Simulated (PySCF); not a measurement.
# Timings for CH9ClOSi3: LC-ωPBE, PBE0 and more

CH9ClOSi3 (SMILES [SiH3]O[SiH]([SiH3])CCl) has 15 atoms, and is taken here as neutral and with spin multiplicity 1. A TDDFT calculation at the PBE0/def2-SVPD level (214 basis functions) finished in 39 s in PySCF, on 1 thread of an Arm Neoverse V2. Every run below took under a minute.

Neighbour distances include: Si–Si 2.31 Å, C–Cl 1.78 Å, Si–O 1.62 to 1.63 Å, Si–C 1.92 Å. TDDFT calculations with polarisability, computed with PySCF 2.14.0 (with in-house routines). Settings: density fitting. Each one ran with 1 thread of an Arm Neoverse V2.

| Method | Basis | Lowest singlet excitation (eV) | HOMO–LUMO gap (eV) | Wall time | Notes |
| --- | --- | --- | --- | --- | --- |
| LC-ωPBE | def2-SVPD (214 functions) | 6.72 | 12.00 | 54 s | 6 singlets and 5 triplets |
| PBE0 | def2-SVPD (214 functions) | 6.02 | 7.24 | 39 s | 6 singlets and 2 triplets |
| X3LYP | pcseg-1 (145 functions) | 6.05 | 7.05 | 16 s | 3 singlets and 2 triplets; Tamm–Dancoff |

No ratio to LC-ωPBE/def2-SVPD is drawn for PBE0/def2-SVPD or X3LYP/pcseg-1, since the runs differ in settings.

Times are wall-clock times, each measured once on a host shared with other jobs, which makes it rough. Results belong to these settings; their convergence is not shown here.
